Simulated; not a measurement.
# How long does HSE06 take for CuGa63HO96?

The system is a supercell of composition CuGa63HO96 with a charge of +1 per cell. A run at the HSE06 level (161 atoms, 1×1×1 k mesh) finished in 2.1 min, on one NVIDIA H100 GPU and 4 threads of an AMD EPYC 7R13 (Zen 3), building on an earlier run. Every run below took under five minutes.

Cell: 161 atoms, edges of 12.456, 12.333 and 11.754 Å, angles of 90°, 103.7° and 90°, 10.90 Å³ per atom. Single points with forces, run with an electronic-structure code. Settings: a 1×1×1 k mesh; spin-polarised; total moment held. Each run used one NVIDIA H100 GPU and 4 threads of an AMD EPYC 7R13 (Zen 3).

| Method | Basis | Gap (eV) | Largest force (eV/Å) | Net moment (μB) | Wall time | Notes |
| --- | --- | --- | --- | --- | --- | --- |
| PBE | PAW (an earlier set), 420 eV | 0.67 | 0.004 | 2.00 | 10 s | started from an earlier run |
| r²SCAN | PAW (an earlier set), 500 eV | 1.06 | 0.223 | 2.00 | 13 s |  |
| HSE06 | PAW (an earlier set), 420 eV | 2.32 | 0.415 | 2.00 | 2.1 min | started from an earlier run; also populations, field gradients and analysis of states |

No ratio to PBE is drawn for r²SCAN or HSE06, since the runs differ in settings. From PBE to HSE06 the gap goes from 0.67 to 2.32 eV.

Each time is the wall time of a single run on a host shared with other jobs, which makes it rough. Other jobs may have used the GPU too. The program was a development build of December 2026, and later builds may differ in speed. With spin, its times can include a search for a lower state. Gaps lie between the cell's highest filled and lowest empty level on the k mesh. The results hold for the settings shown, and need not be converged.
